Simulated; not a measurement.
# CH3AlF2O2 at 2 levels of theory: results, times and hardware

CH3AlF2O2 (SMILES OC(F)[O][AlH][F]) has 9 atoms, and is taken here as neutral and with spin multiplicity 1. A run at the r²SCAN-D4/def2-SVP level (103 basis functions) finished in 1.4 s, on 2 threads of an Arm Neoverse V2.

Neighbour distances include: Al–F 1.64 Å, Al–O 1.66 Å, C–F 1.39 Å, C–O 1.35 Å. Single points, computed with an electronic-structure code. Each run used 2 threads of an Arm Neoverse V2.
- r²SCAN-D4 (def2-SVP, 103 functions; no search from other starts): 1.4 s; energy −632.01523 hartree
- HF (STO-3G, 37 functions): 0.14 s; energy −621.99412 hartree

No ratio is drawn from the two times, since the runs differ in settings.

The r²SCAN-D4/def2-SVP run was launched with `dft run input.yaml --threads 2 --pin off --max-ram 4350MiB --events-out events.jsonl --progress --plain --runs-dir runs`.

Each time is the wall time of a single run on a host shared with other jobs, which makes it rough. The program was a development build of December 2026, and later builds may differ in speed. Unless noted, its times include a search for a lower state from other starts. The results hold for the settings shown, and need not be converged.
